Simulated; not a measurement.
C3H7BBrF: results and run times by method

C3H7BBrF has 13 atoms, and is taken here as neutral and with spin multiplicity 1. A run at the r²SCAN-D4/def2-SVP level (137 basis functions) took 7.2 s, on 2 threads of an AMD EPYC (Zen 3). Every run below took under ten seconds.

Neighbour distances include: C–Br 2.05 Å, B–Br 2.44 Å, B–F 1.32 Å, C–C 1.51 Å. Single points, run with an electronic-structure code. Each one ran with 2 threads of an AMD EPYC (Zen 3).

Method     Basis                     Energy (hartree)  Wall time  Notes
r²SCAN-D4  def2-SVP (137 functions)  −2816.80895       7.2 s      no search from other starts
HF         STO-3G (50 functions)     −2783.44183       1.2 s

No ratio is drawn from the two times, since the runs differ in settings.

The r²SCAN-D4/def2-SVP run was launched with:
    dft run input.yaml --threads 2 --pin off --max-ram 4350MiB --events-out events.jsonl --progress --plain --runs-dir runs

Each time is the wall time of a single run on a host shared with other jobs, which makes it rough. The times of the program are those of a development build of December 2026. Unless noted, its times include a search for a lower state from other starts. The results hold for the settings shown, and need not be converged.
